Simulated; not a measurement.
# C6H9FO: results and run times by method

C6H9FO (SMILES FC1COC12CCC2) has 17 atoms, and is taken here as neutral and with spin multiplicity 1. A run at the r²SCAN-D4/def2-SVP level (157 basis functions) needed 2.2 s, on 4 threads of an Arm Neoverse V1.

Neighbour distances: C–F 1.37 Å, C–O 1.43 to 1.44 Å, C–C 1.53 to 1.54 Å, C–H 1.09 Å. Single points, run with an electronic-structure code. Each one ran with 4 threads of an Arm Neoverse V1.

| Method | Basis | Energy (hartree) | Wall time | Notes |
| --- | --- | --- | --- | --- |
| r²SCAN-D4 | def2-SVP (157 functions) | −408.52727 | 2.2 s | no search from other starts |
| HF | STO-3G (49 functions) | −401.54462 | 0.22 s |  |

No ratio is drawn from the two times, since the runs differ in settings.

The r²SCAN-D4/def2-SVP run was launched with `dft run input.yaml --threads 4 --pin off --max-ram 7830MiB --events-out events.jsonl --progress --plain --runs-dir runs`.

Times are wall-clock times, each measured once on a host shared with other jobs, which makes it rough. The times of the program are those of a development build of December 2026. Unless noted, its times include a search for a lower state from other starts. Results belong to these settings; their convergence is not shown here.
